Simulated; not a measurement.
# The cost of calculations on OsNHO3

OsNHO3 has 6 atoms, and is taken here as neutral and with spin multiplicity 3, which need not be its ground state. A run at the PBE0-D4/def2-TZVP level (170 basis functions) finished in 12 s, on 4 threads of an Arm Neoverse V1. Every run below took under a minute.

Neighbour distances: Os–O 1.70 Å, Os–N 1.71 Å, N–H 1.01 Å. Single points, computed with an electronic-structure code. Settings: def2-TZVP (170 functions); unrestricted; no search from other starts; core potential. Each run used 4 threads of an Arm Neoverse V1.
- PBE-D4 (started from an earlier run): 8.0 s; energy −371.53893 hartree
- r²SCAN-D4 (started from an earlier run): 29 s; energy −371.67022 hartree
- PBE0-D4: 12 s; energy −371.41380 hartree

No ratio to PBE-D4 is drawn for r²SCAN-D4 or PBE0-D4, because of different settings or a start from an earlier run.

The PBE0-D4 run was launched with `dft run in.yaml --threads 4 --pin off --events-out ev --progress --plain --max-ram 3916MiB`.

Times are wall-clock times, each measured once on a host shared with other jobs, which makes it rough. The times of the program are those of a development build of December 2026. The results hold for the settings shown, and need not be converged.
